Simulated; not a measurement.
# The cost of calculations on CH2ClNSi

CH2ClNSi has 6 atoms, and is taken here with a charge of −1 and with spin multiplicity 2. A run at the MP2/def2-TZVP level (148 basis functions) finished in 13 s, on 1 thread of an Arm Neoverse V1. Every run below took under a minute.

Neighbour distances: Si–Cl 2.38 Å, Si–C 1.95 Å, C–N 1.17 Å, Si–H 1.50 Å. Single points, computed with an electronic-structure code. Settings: def2-TZVP (148 functions); unrestricted. Hardware for each run: 1 thread of an Arm Neoverse V1.
- PBE: 6.3 s; energy −843.41776 hartree
- HF: 14 s; energy −842.01913 hartree
- B3LYP: 8.4 s; energy −843.90701 hartree
- MP2 (12 frozen orbitals): 13 s; energy −842.65928 hartree, correlation energy −0.64014 hartree

No ratio to PBE is drawn for B3LYP or MP2, because of searches for a lower state.

The MP2 run was launched with `dft run in.yaml --threads 1 --pin off --max-ram 3480MiB --events-out events.jsonl --progress --plain --runs-dir runs`.

Each time is the wall time of a single run on a host shared with other jobs, which makes it rough. The program was a development build of December 2026, and later builds may differ in speed. Unless noted, its times include a search for a lower state from other starts. The results hold for the settings shown, and need not be converged.
